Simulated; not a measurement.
# The cost of calculations on AlN2H5

AlN2H5 has 8 atoms, and is taken here as neutral and with spin multiplicity 1. A geometry optimisation at the PBE0-D4/def2-SVP level (71 basis functions) finished in 18 s, on 1 thread of an Arm Neoverse V2.

Neighbour distances at the start: Al–N 1.81 Å, N–H 1.02 to 1.04 Å. No bond of normal length joins AlNH2 and NH3, which come within 2.70 Å. Geometry optimisation, run with an electronic-structure code. Settings: def2-SVP (71 functions). PBE0-D4 took 18 s on 1 thread of an Arm Neoverse V2. Result: energy −354.53941 hartree, dipole 1.68 D.

Neighbour distances at the start: Al–N 1.81 Å, N–H 1.02 to 1.04 Å. No bond of normal length joins AlNH2 and NH3, which come within 2.59 Å. Geometry optimisation, computed with an electronic-structure code. Settings: def2-SVP (71 functions). r²SCAN-D4 took 24 s on 1 thread of an Arm Neoverse V2. Result: energy −354.68632 hartree, dipole 1.79 D.

The PBE0-D4 run was launched with `dft run input.yaml --threads 1 --pin off --max-ram 2048MiB --backend cpu --events-out ev --progress --plain --runs-dir out`.

Times are wall-clock times, each measured once on a shared host, where other jobs can slow it. The times of the program are those of a development build of December 2026. Unless noted, its times include a search for a lower state from other starts. The results hold for the settings shown, and need not be converged.
